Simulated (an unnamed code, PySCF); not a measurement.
# Timings for C2BrF2I: PBE, CCSD(T) and more

C2BrF2I (SMILES FC(Br)=C(F)I) has 6 atoms, and is taken here as neutral and with spin multiplicity 1. A run at the CCSD(T)/def2-TZVPP level (222 basis functions) finished in 5.8 min in the unnamed code, on 4 threads of an Arm Neoverse V1.

Neighbour distances: C–I 2.06 Å, C–Br 1.85 Å, C–F 1.32 to 1.33 Å, C–C 1.33 Å. Single points, run with the unnamed code. Settings: core potential. Each one ran with 4 threads of an Arm Neoverse V1.

| Method | Basis | Energy (hartree) | Correlation energy (hartree) | HOMO–LUMO gap (eV) | Dipole (D) | Wall time | Notes |
| --- | --- | --- | --- | --- | --- | --- | --- |
| PBE-D4 | def2-TZVPP (222 functions) | −3147.16269 | – | 3.70 | 1.18 | 2.6 s | also forces |
| r²SCAN-D4 | def2-TZVPP (222 functions) | −3147.80438 | – | 4.12 | 1.21 | 6.0 s | also forces |
| B3LYP-D4 | def2-TZVPP (222 functions) | −3147.95455 | – | 5.32 | 1.44 | 6.0 s | also forces |
| PBE0-D4 | def2-TZVPP (222 functions) | −3147.26801 | – | 5.79 | – | 3.9 s |  |
| ωB97X-V | def2-TZVPP (222 functions) | −3147.48549 | – | 10.19 | – | 9.5 s |  |
| B2PLYP | def2-TZVPP (222 functions) | −3147.10371 | – | – | – | 7.5 s | 17 frozen orbitals |
| MP2 | def2-QZVPP (399 functions) | −3145.92980 | −2.13363 | – | – | 28 s | 17 frozen orbitals |
| CCSD(T) | def2-TZVPP (222 functions) | −3145.33862 | −1.60521 | – | – | 5.8 min | 17 frozen orbitals |

At the same numerical settings on the same kind of machine, r²SCAN-D4/def2-TZVPP took about 2.3 times as long as PBE-D4/def2-TZVPP, and B3LYP-D4/def2-TZVPP about 2.3 times. No ratio to PBE-D4/def2-TZVPP is drawn for the other higher levels, since the runs differ in settings.

Another geometry was used too. Neighbour distances: C–I 2.06 Å, C–Br 1.86 Å, C–F 1.32 Å, C–C 1.33 Å. Single points, run with PySCF 2.14.0. Hardware for each run: 1 thread of an Intel Xeon at 2.7 GHz.

| Method | Basis | Energy (hartree) | Correlation energy (hartree) | HOMO–LUMO gap (eV) | Dipole (D) | Notes |
| --- | --- | --- | --- | --- | --- | --- |
| BLYP | def2-SVPD (162 functions) | −3147.13262 | – | 3.44 | 0.38 | core potential; also forces |
| HF | def2-SVP (114 functions) | −3143.06718 | – | 11.95 | 0.50 | core potential; also forces |
| PBE0 | def2-SVP (114 functions) | −3146.61043 | – | 5.64 | 0.39 | core potential; also forces |
| CCSD(T) | STO-3G (65 functions) | −9666.41066 | −0.20972 | – | – | 31 frozen orbitals |

The CCSD(T)/def2-TZVPP run was launched with `dft run in.yaml --threads 4 --pin off --events-out ev --progress --plain --max-ram 10444MiB`.

Each time is the wall time of a single run on a shared host, where other jobs can slow it. The unnamed code was a development build of December 2026, and later builds may differ in speed. Unless noted, its times include a search for a lower state from other starts. Results belong to these settings; their convergence is not shown here.
